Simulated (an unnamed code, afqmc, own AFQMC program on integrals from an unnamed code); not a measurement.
# How long does CCSDT(Q) take for GaP?

GaP has 2 atoms, and is taken here as neutral and with spin multiplicity 5, which need not be its ground state. A run at the CCSDT(Q)/aug-cc-pVTZ level (109 basis functions) finished in 14 s in the unnamed code, on one NVIDIA H100 GPU and 2 threads of an AMD EPYC 7R13 (Zen 3).

Neighbour distances: Ga–P 2.35 Å. Single points, computed with the unnamed code. Settings: unrestricted.

| Method | Basis | Energy (hartree) | Correlation energy (hartree) | Wall time | Hardware | Notes |
| --- | --- | --- | --- | --- | --- | --- |
| PBE | aug-cc-pVTZ (109 functions) | −2265.66406 | – | 2.6 s | 1 × NVIDIA H100 + 2 threads, AMD EPYC 7R13 (Zen 3) |  |
| r²SCAN | aug-cc-pVTZ (109 functions) | −2266.07525 | – | 4.9 s | 1 × NVIDIA H100 + 2 threads, AMD EPYC 7R13 (Zen 3) |  |
| HF | aug-cc-pVTZ (109 functions) | −2263.95932 | – | 2.1 s | 1 thread, AMD EPYC 7R13 (Zen 3) |  |
| B3LYP | aug-cc-pVTZ (109 functions) | −2266.17907 | – | 2.5 s | 1 × NVIDIA H100 + 2 threads, AMD EPYC 7R13 (Zen 3) |  |
| PBE0 | aug-cc-pVTZ (109 functions) | −2265.73347 | – | 3.9 s | 1 × NVIDIA H100 + 2 threads, AMD EPYC 7R13 (Zen 3) |  |
| ωB97M-V | aug-cc-pVTZ (109 functions) | −2265.98637 | – | 4.8 s | 1 × NVIDIA H100 + 2 threads, AMD EPYC 7R13 (Zen 3) |  |
| PBE-QIDH | aug-cc-pVTZ (109 functions) | −2265.24921 | – | 2.6 s | 1 × NVIDIA H100 + 2 threads, AMD EPYC 7R13 (Zen 3) | 19 frozen orbitals |
| RPA@PBE | aug-cc-pVTZ (109 functions) | −2264.21714 | −0.28805 | 4.0 s | 1 × NVIDIA H100 + 2 threads, AMD EPYC 7R13 (Zen 3) | 19 frozen orbitals |
| CCSD(T) | aug-cc-pVTZ (109 functions) | −2264.12568 | −0.16633 | 10 s | 1 × NVIDIA H100 + 2 threads, AMD EPYC 7R13 (Zen 3) | 19 frozen orbitals |
| CCSDT | aug-cc-pVDZ (63 functions) | −2264.02127 | −0.13983 | 49 s | 1 thread, Intel Xeon at 2.5 GHz | 19 frozen orbitals |
| CCSDT(Q) | aug-cc-pVTZ (109 functions) | −2264.12756 | −0.16821 | 14 s | 1 × NVIDIA H100 + 2 threads, AMD EPYC 7R13 (Zen 3) | 19 frozen orbitals |

No ratio to PBE/aug-cc-pVTZ is drawn for the higher levels, because of different hardware or settings or searches for a lower state. CCSDT(Q)/aug-cc-pVTZ lies 1.88 millihartree below CCSD(T)/aug-cc-pVTZ.

The geometry is the same as above. Single point, computed with afqmc (an in-house AFQMC program). Settings: aug-cc-pVDZ (63 functions); unrestricted; 8 correlated electrons; integrals made beforehand. AFQMC/HF (phaseless, with the HF trial state; statistical error 1.09 millihartree) result: energy −2264.01892 hartree.

The CCSDT(Q)/aug-cc-pVTZ run was launched with `dft run in.yaml --threads 2 --pin off --events-out ev --progress --plain --max-ram 24576MiB --backend cuda --devices 0, --max-vram 18GiB`.

Each time is the wall time of a single run on a shared host, where other jobs can slow it. Other jobs may have used the GPU too. The times of the unnamed code are those of a development build of December 2026. Unless noted, its times include a search for a lower state from other starts. Results belong to these settings; their convergence is not shown here.
